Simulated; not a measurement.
# CH4AlNSn: results and run times by method

CH4AlNSn has 8 atoms, and is taken here as neutral and with spin multiplicity 1. A run at the r²SCAN-D4/def2-SVP level (92 basis functions) needed 6.3 s, on 1 thread of an AMD EPYC (Zen 3).

Neighbour distances include: Al–Sn 3.20 Å, Sn–N 2.47 Å, Al–C 2.07 Å, C–N 1.16 Å. Single points, computed with an electronic-structure code. Each one ran with 1 thread of an AMD EPYC (Zen 3).
- r²SCAN-D4 (def2-SVP, 92 functions; no search from other starts; core potential): 6.3 s; energy −551.75113 hartree
- HF (STO-3G, 50 functions): 2.1 s; energy −6295.61033 hartree

No ratio is drawn from the two times, since the runs differ in settings.

The r²SCAN-D4/def2-SVP run was launched with `dft run input.yaml --threads 1 --pin off --max-ram 2610MiB --events-out events.jsonl --progress --plain --runs-dir runs`.

Times are wall-clock times, each measured once on a shared host, where other jobs can slow it. The program was a development build of December 2026, and later builds may differ in speed. Unless noted, its times include a search for a lower state from other starts. Results belong to these settings; their convergence is not shown here.
